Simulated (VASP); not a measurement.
# What PBE and r²SCAN cost for RuC

The system is a crystal of composition RuC. A run at the r²SCAN level (2 atoms, 9×9×6 k mesh) needed 31 s in VASP, with 1 MPI rank on an Intel Xeon Platinum 8488C (Sapphire Rapids). Every run below took under a minute.

Cell: 2 atoms, space group P-6m2, edges of 2.936, 2.936 and 2.683 Å, angles of 90°, 90° and 120°, 10.01 Å³ per atom. Single points with forces and stress, run with VASP 6.6.1. Settings: plane waves to 520 eV with PAW (C, Ru_pv); a 9×9×6 k mesh; no spin polarisation.

| Method | Gap (eV) | Pressure (GPa) | Wall time | Hardware |
| --- | --- | --- | --- | --- |
| PBE | none | −3.1 | 12 s | 1 MPI rank, AMD EPYC 7R13 (Zen 3) |
| PBEsol | none | −12.6 | 7.2 s | 1 MPI rank, Intel Xeon Platinum 8488C (Sapphire Rapids) |
| r²SCAN | none | −5.8 | 31 s | 1 MPI rank, Intel Xeon Platinum 8488C (Sapphire Rapids) |

No ratio to PBE is drawn for r²SCAN, since the runs differ in hardware and settings. The time of r²SCAN includes a first step with PBE, which took 5.8 s. A busy host probably lengthened the run of PBE.

Each step of the r²SCAN run was launched with `mpirun -np 1 vasp_std > vasp.out`.

Each time is the wall time of a single run on a shared host, where other jobs can slow it. Results belong to these settings; their convergence is not shown here.
